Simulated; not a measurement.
# What BLYP and CCSD(T) cost for C2H10BFOSi

C2H10BFOSi has 16 atoms, and is taken here as neutral and with spin multiplicity 1. A run at the CCSD(T)/def2-SVP level (138 basis functions) finished in 27 s, on 4 threads of an Arm Neoverse V1. Every run below took under a minute.

Neighbour distances include: Si–O 1.66 Å, B–F 1.35 Å, B–C 1.56 to 1.57 Å, Si–H 1.48 to 1.49 Å. No bond of normal length joins C2H6BF and SiH4O, which come within 2.52 Å. Single points, run with an electronic-structure code. Each one ran with 4 threads of an Arm Neoverse V1.

| Method | Basis | Energy (hartree) | Correlation energy (hartree) | HOMO–LUMO gap (eV) | Dipole (D) | Wall time | Notes |
| --- | --- | --- | --- | --- | --- | --- | --- |
| BLYP-D4 | def2-TZVPP (337 functions) | −571.80646 | – | 5.87 | – | 7.0 s |  |
| revPBE-D4 | def2-TZVPP (337 functions) | −571.74883 | – | 5.92 | – | 8.0 s |  |
| B97M-V | def2-TZVPP (337 functions) | −571.76333 | – | 6.50 | – | 20 s |  |
| r²SCAN-D4 | def2-TZVPP (337 functions) | −571.70772 | – | 6.67 | 1.83 | 11 s | also forces |
| HSE06-D4 | def2-TZVPP (337 functions) | −571.42448 | – | 7.47 | – | 11 s |  |
| PBE0-D4 | def2-TZVPP (337 functions) | −571.44682 | – | 8.25 | – | 9.6 s |  |
| ωB97X-V | def2-TZVPP (337 functions) | −571.74792 | – | 12.68 | – | 19 s |  |
| B2PLYP | def2-TZVPP (337 functions) | −571.55181 | – | – | – | 18 s | 10 frozen orbitals |
| MP2 | def2-TZVPP (337 functions) | −570.81440 | −1.08593 | – | – | 14 s | 10 frozen orbitals |
| RPA@PBE | def2-TZVPP (337 functions) | −571.46555 | −1.80795 | – | – | 13 s | 10 frozen orbitals |
| CCSD(T) | def2-SVP (138 functions) | −570.23427 | −0.94759 | – | – | 27 s | 10 frozen orbitals |

At the same numerical settings on the same kind of machine, B2PLYP/def2-TZVPP took about 2.5 times as long as BLYP-D4/def2-TZVPP, MP2/def2-TZVPP about 2.0 times and RPA@PBE/def2-TZVPP about 1.8 times. No ratio to BLYP-D4/def2-TZVPP is drawn for r²SCAN-D4/def2-TZVPP or CCSD(T)/def2-SVP, since the runs differ in settings.

The CCSD(T)/def2-SVP run was launched with `dft run in.yaml --threads 4 --pin off --events-out ev --progress --plain --max-ram 11315MiB`.

Each time is the wall time of a single run on a shared host, where other jobs can slow it. The times of the program are those of a development build of December 2026. Unless noted, its times include a search for a lower state from other starts. The results hold for the settings shown, and need not be converged.
